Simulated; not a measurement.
# The cost of calculations on GeNH5

GeNH5 has 7 atoms, and is taken here as neutral and with spin multiplicity 1. A run at the CCSD(T)/def2-TZVPP level (149 basis functions) needed 24 s, on 2 threads of an Arm Neoverse V1. Every run below took under a minute.

Neighbour distances: Ge–N 1.77 Å, Ge–H 1.54 to 1.75 Å, N–H 1.02 Å. No bond of normal length joins GeNH4 and H, which come within 0.96 Å. The geometry comes from a search for a transition state. Single points, run with an electronic-structure code. Each run used 2 threads of an Arm Neoverse V1.

| Method | Basis | Energy (hartree) | Correlation energy (hartree) | HOMO–LUMO gap (eV) | Wall time | Notes |
| --- | --- | --- | --- | --- | --- | --- |
| BLYP-D4 | def2-TZVPP (149 functions) | −2134.68653 | – | – | 1.3 s |  |
| PBE-D4 | def2-TZVPP (149 functions) | −2134.26358 | – | – | 1.2 s |  |
| B97M-V | def2-TZVPP (149 functions) | −2134.24876 | – | – | 6.5 s |  |
| r²SCAN-D4 | def2-TZVPP (149 functions) | −2134.60390 | – | – | 2.8 s |  |
| HF | STO-3G (28 functions) | −2108.12390 | – | – | 0.10 s |  |
| B3LYP-D4 | def2-TZVPP (149 functions) | −2134.70235 | – | – | 1.8 s |  |
| PBE0-D4 | def2-TZVPP (149 functions) | −2134.31498 | – | 4.66 | 1.8 s |  |
| ωB97M-V | def2-TZVPP (149 functions) | −2134.48487 | – | – | 7.0 s |  |
| B2PLYP | def2-TZVPP (149 functions) | −2134.22456 | – | – | 3.3 s | 10 frozen orbitals |
| MP2 | def2-QZVPP (296 functions) | −2133.42439 | −0.79451 | – | 11 s | 10 frozen orbitals |
| RPA@PBE | def2-TZVPP (149 functions) | −2133.37166 | −0.83454 | – | 3.3 s | 10 frozen orbitals |
| CCSD(T) | def2-TZVPP (149 functions) | −2133.13401 | −0.55035 | – | 24 s | 10 frozen orbitals |

On like hardware and at like settings, B2PLYP/def2-TZVPP took about 2.6 times as long as PBE-D4/def2-TZVPP, RPA@PBE/def2-TZVPP about 2.6 times and CCSD(T)/def2-TZVPP about 19 times. No ratio to PBE-D4/def2-TZVPP is drawn for MP2/def2-QZVPP, since the runs differ in settings.

The CCSD(T)/def2-TZVPP run was launched with `dft run in.yaml --threads 2 --pin off --events-out ev --progress --plain --max-ram 4352MiB`.

Times are wall-clock times, each measured once on a host shared with other jobs, which makes it rough. The times of the program are those of a development build of December 2026. Unless noted, its times include a search for a lower state from other starts. The results hold for the settings shown, and need not be converged.
